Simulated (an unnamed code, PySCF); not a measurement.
# How long does MP2 take for CH5GaOSi?

CH5GaOSi (SMILES [CH2]1O[SiH2][GaH]1) has 9 atoms, and is taken here as neutral and with spin multiplicity 3, which need not be its ground state. A run at the MP2/ccECP-cc-pVTZ level (186 basis functions) needed 3.1 min in PySCF, on 1 thread of an Arm Neoverse V1.

Neighbour distances include: Ga–Si 2.41 Å, Ga–C 2.03 Å, Si–O 1.67 Å, C–O 1.44 Å. Single point, computed with the unnamed code. Settings: def2-mTZVPP (131 functions); restricted open-shell; LC-ωPBE. Result: energy −2330.18123 hartree.

Another geometry was used too. Neighbour distances include: Ga–Si 2.48 Å, Ga–C 2.16 Å, Si–O 1.63 Å, C–O 1.41 Å. Single point, computed with PySCF 2.14.0. Settings: ccECP-cc-pVTZ (186 functions); unrestricted; core potential. MP2 took 3.1 min on 1 thread of an Arm Neoverse V1. Result: energy −30.42298 hartree, correlation energy −0.58150 hartree.

The MP2/ccECP-cc-pVTZ run was launched with `OMP_NUM_THREADS=1 python calc.py`.

Times are wall-clock times, each measured once on a shared host, where other jobs can slow it. Results belong to these settings; their convergence is not shown here.
